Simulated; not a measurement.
# C4H4BFN2 at 4 levels of theory: results, times and hardware

C4H4BFN2 (SMILES Bc1cnc(F)cn1) has 12 atoms, and is taken here as neutral and with spin multiplicity 1. A run at the CCSD(T)/def2-SVP level (132 basis functions) finished in 13 s, on 2 threads of an Intel Xeon 6975P-C (Granite Rapids). Every run below took under a minute.

Neighbour distances include: C–F 1.32 Å, C–N 1.30 to 1.36 Å, C–C 1.40 to 1.41 Å, B–C 1.55 Å. Single points, computed with an electronic-structure code. Each run used 2 threads of an Intel Xeon 6975P-C (Granite Rapids).

| Method | Basis | Energy (hartree) | Correlation energy (hartree) | HOMO–LUMO gap (eV) | Dipole (D) | Wall time | Notes |
| --- | --- | --- | --- | --- | --- | --- | --- |
| PBE0 | def2-SVPD (195 functions) | −388.28960 | – | 5.08 | 0.11 | 4.5 s | also forces |
| MP2 | def2-TZVPP (304 functions) | −388.28490 | −1.34478 | – | – | 8.1 s | 8 frozen orbitals |
| CCSD(T) | def2-SVP (132 functions) | −387.65513 | −1.16358 | – | – | 13 s | 8 frozen orbitals |

No ratio to PBE0/def2-SVPD is drawn for MP2/def2-TZVPP or CCSD(T)/def2-SVP, since the runs differ in settings.

Another geometry was used too. Neighbour distances include: C–F 1.33 Å, C–N 1.31 to 1.35 Å, C–C 1.40 Å, B–C 1.56 Å. Single point, computed with an electronic-structure code. Settings: def2-SVP (132 functions); no search from other starts. r²SCAN-D4 took 1.4 s on 2 threads of an Intel Xeon 6975P-C (Granite Rapids). Result: energy −388.48973 hartree, HOMO–LUMO gap 3.05 eV.

The CCSD(T)/def2-SVP run was launched with `dft run input.yaml --threads 2 --pin off --max-ram 5220MiB --events-out events.jsonl --progress --plain --runs-dir runs`.

Each time is the wall time of a single run on a host shared with other jobs, which makes it rough. The program was a development build of December 2026, and later builds may differ in speed. Unless noted, its times include a search for a lower state from other starts. The results hold for the settings shown, and need not be converged.
